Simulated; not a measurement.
# What PBE and CCSD(T) cost for NbNHCl3

NbNHCl3 has 6 atoms, and is taken here as neutral and with spin multiplicity 3, which need not be its ground state. A run at the CCSD(T)/def2-SVP level (104 basis functions) needed 79 s, on 2 threads of an Arm Neoverse V2.

Neighbour distances: Nb–Cl 2.29 Å, Nb–N 1.72 Å, N–H 1.02 Å. Single points, computed with an electronic-structure code. Settings: def2-TZVP (188 functions); unrestricted; no search from other starts; core potential. Each run used 4 threads of an Arm Neoverse V1.
- PBE-D4 (started from an earlier run): 16 s; energy −1492.51131 hartree
- r²SCAN-D4 (started from an earlier run): 84 s; energy −1493.02021 hartree
- PBE0-D4: 19 s; energy −1492.57498 hartree

No ratio to PBE-D4 is drawn for r²SCAN-D4 or PBE0-D4, because of different settings or a start from an earlier run.

Another geometry was used too. Neighbour distances: Nb–Cl 2.30 Å, Nb–N 1.93 Å, N–H 1.02 Å. Single points, computed with an electronic-structure code. Settings: unrestricted; core potential. Each one ran with 2 threads of an Arm Neoverse V2.
- MP2 (def2-TZVPP, 227 functions; 16 frozen orbitals): 2.0 min; energy −1491.28546 hartree, correlation energy −1.15049 hartree
- CCSD(T) (def2-SVP, 104 functions; 16 frozen orbitals): 79 s; energy −1490.45323 hartree, correlation energy −0.87813 hartree

No ratio is drawn from the two times, since the runs differ in settings.

The CCSD(T)/def2-SVP run was launched with `dft run input.yaml --threads 2 --pin off --max-ram 5220MiB --events-out events.jsonl --progress --plain --runs-dir runs`.

Each time is the wall time of a single run on a host shared with other jobs, which makes it rough. The times of the program are those of a development build of December 2026. Unless noted, its times include a search for a lower state from other starts. The results hold for the settings shown, and need not be converged.
